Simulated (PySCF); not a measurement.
# C6H3BF2S at 2 levels of theory: results, times and hardware

C6H3BF2S (SMILES FB(F)C#Cc1cccs1) has 13 atoms, and is taken here as neutral and with spin multiplicity 1. An NMR calculation at the PBE0/pcSseg-1 level (192 basis functions) needed 32 s in PySCF, on 1 thread of an Arm Neoverse V1. Every run below took under a minute.

Neighbour distances include: C–S 1.71 to 1.74 Å, B–F 1.32 Å, C–C 1.21 to 1.40 Å, B–C 1.50 Å. NMR calculations with field gradients, run with PySCF 2.14.0 (with in-house routines). Settings: pcSseg-1 (192 functions); density fitting. Hardware for each run: 1 thread of an Arm Neoverse V1.
- BHandHLYP: 27 s; mean C shielding 59.0 ppm, mean H shielding 24.42 ppm, HOMO–LUMO gap 6.66 eV
- PBE0 (also a triplet excitation): 32 s; mean C shielding 61.0 ppm, mean H shielding 24.24 ppm, HOMO–LUMO gap 4.96 eV

No cost ratio is given, since the runs differ in settings.

Each time is the wall time of a single run on a shared host, where other jobs can slow it. Results belong to these settings; their convergence is not shown here.
